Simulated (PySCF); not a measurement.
# How long does PBE0 take for C6H4F3N?

C6H4F3N (SMILES N#CC(F)=C1CC(F)(F)C1) has 14 atoms, and is taken here as neutral and with spin multiplicity 1. An NMR calculation at the PBE0/pcSseg-1 level (190 basis functions) needed 38 s in PySCF, on 1 thread of an Intel Xeon Platinum 8488C (Sapphire Rapids).

Neighbour distances: C–F 1.35 Å, C–N 1.14 Å, C–C 1.33 to 1.54 Å, C–H 1.09 Å. NMR calculations with field gradients, computed with PySCF 2.14.0 (with in-house routines). Settings: density fitting. Hardware for each run: 1 thread of an Intel Xeon Platinum 8488C (Sapphire Rapids).

| Method | Basis | Mean C shielding (ppm) | Mean H shielding (ppm) | HOMO–LUMO gap (eV) | Wall time | Notes |
| --- | --- | --- | --- | --- | --- | --- |
| PBE0 | pcSseg-1 (190 functions) | 85.4 | 28.03 | 6.26 | 38 s | also fields on a grid |
| ωB97X-D | def2-SVPD (241 functions) | 100.8 | 28.49 | 9.82 | 58 s |  |

No cost ratio is given, since the runs differ in settings.

Each time is the wall time of a single run on a host shared with other jobs, which makes it rough. The results hold for the settings shown, and need not be converged.
